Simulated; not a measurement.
Timings for C12H20Sn: PBE, MP2 and more

C12H20Sn has 33 atoms, and is taken here as neutral and with spin multiplicity 1. A run at the MP2/def2-SVP level (294 basis functions) finished in 16 s, on 4 threads of an Arm Neoverse V2, building on an earlier run. Every run below took under a minute.

Neighbour distances: Sn–C 2.19 Å, C–C 1.34 to 1.49 Å, C–H 1.09 to 1.10 Å. Single points, computed with an electronic-structure code. Settings: no search from other starts. Each run used 4 threads of an Arm Neoverse V2.

Method     Basis                      Energy (hartree)  Correlation energy (hartree)  HOMO–LUMO gap (eV)  Wall time  Notes
PBE-D4     def2-SVP (294 functions)   −682.54367        –                             4.11                7.0 s      core potential; started from an earlier run
r²SCAN-D4  def2-TZVP (542 functions)  −683.48498        –                             4.37                28 s       core potential; started from an earlier run
HF         STO-3G (107 functions)     −6423.69710       –                             14.91               1.9 s
PBE0-D4    def2-SVP (294 functions)   −682.62668        –                             6.08                14 s       core potential; started from an earlier run
MP2        def2-SVP (294 functions)   −680.71635        −1.76153                      –                   16 s       16 frozen orbitals; core potential; started from an earlier run

No ratio to PBE-D4/def2-SVP is drawn for r²SCAN-D4/def2-TZVP, PBE0-D4/def2-SVP or MP2/def2-SVP, because of different settings or a start from an earlier run.

The MP2/def2-SVP run was launched with:
    dft run in.yaml --threads 4 --pin off --events-out ev --progress --plain --max-ram 6963MiB

Each time is the wall time of a single run on a host shared with other jobs, which makes it rough. The program was a development build of December 2026, and later builds may differ in speed. Results belong to these settings; their convergence is not shown here.
